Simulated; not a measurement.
The cost of calculations on Cd2SeS

The system is a periodic cell of composition Cd2SeS. A run at the HSE06 level (16 atoms, 4×4×2 k mesh) took 16 min, on 8 threads of an Intel Xeon at 2.7 GHz.

Starting cell: 16 atoms, space group P1, edges of 7.378, 8.132 and 8.519 Å, angles of 105.2°, 90° and 117°, 27.21 Å³ per atom. Relaxations of cell and atoms, computed with an electronic-structure code. Further output: fields on a grid. Settings: a 4×4×4 k mesh; no spin polarisation.

Method  Basis        Relaxed volume (Å³/atom)  Gap (eV)  Wall time  Hardware
PBEsol  PAW, 420 eV  26.34                     0.79      7.8 min    4 threads, Intel Xeon Platinum 8259CL (Cascade Lake)
r²SCAN  PAW, 500 eV  27.06                     1.34      16 min     4 threads, Intel Xeon at 2.7 GHz

No ratio is drawn from the two times, since the runs differ in hardware and settings.

Another cell: 16 atoms, space group P1, edges of 7.290, 8.045 and 8.428 Å, angles of 105.1°, 90° and 116.9°, 26.34 Å³ per atom. Single points with forces, stress and bands on a path, computed with an electronic-structure code. Settings: plane waves to 420 eV with PAW; no spin polarisation.

Method  k mesh  Gap (eV)  Pressure (GPa)  Largest force (eV/Å)  Wall time  Hardware
PBEsol  4×4×4   0.79      0.0             0.002                 1.9 min    4 threads, Intel Xeon Platinum 8259CL (Cascade Lake)
HSE06   4×4×2   1.89      1.9             0.019                 16 min     8 threads, Intel Xeon at 2.7 GHz

No ratio is drawn from the two times, since the runs differ in hardware and settings.

The HSE06 run was launched with:
    dft run input.yaml --threads 8 --pin off --max-ram 20480MiB --backend cpu --events-out ev --progress --plain --runs-dir out

Each time is the wall time of a single run on a host shared with other jobs, which makes it rough. The program was a development build of December 2026, and later builds may differ in speed. Gaps are read on the k mesh, which can miss the band edges. Results belong to these settings; their convergence is not shown here.
